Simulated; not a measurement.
# What HF and r²SCAN cost for CuSiHBrCl

CuSiHBrCl has 5 atoms, and is taken here as neutral and with spin multiplicity 1. A run at the r²SCAN-D4/def2-SVP level (104 basis functions) needed 1.9 s, on 1 thread of an AMD EPYC 9R45 (Zen 5). Every run below took under ten seconds.

Neighbour distances: Cu–Br 2.37 Å, Si–Br 2.43 Å, Si–Cl 2.03 Å, Cu–H 1.49 Å. Single points, run with an electronic-structure code. Hardware for each run: 1 thread of an AMD EPYC 9R45 (Zen 5).
- r²SCAN-D4 (def2-SVP, 104 functions; no search from other starts): 1.9 s; energy −4964.14404 hartree, HOMO–LUMO gap 0.26 eV
- HF (STO-3G, 55 functions): 3.3 s; energy −4905.68035 hartree

No cost ratio is given, since the runs differ in settings.

The r²SCAN-D4/def2-SVP run was launched with `dft run input.yaml --threads 1 --pin off --max-ram 2610MiB --events-out events.jsonl --progress --plain --runs-dir runs`.

Each time is the wall time of a single run on a shared host, where other jobs can slow it. The program was a development build of December 2026, and later builds may differ in speed. Unless noted, its times include a search for a lower state from other starts. Results belong to these settings; their convergence is not shown here.
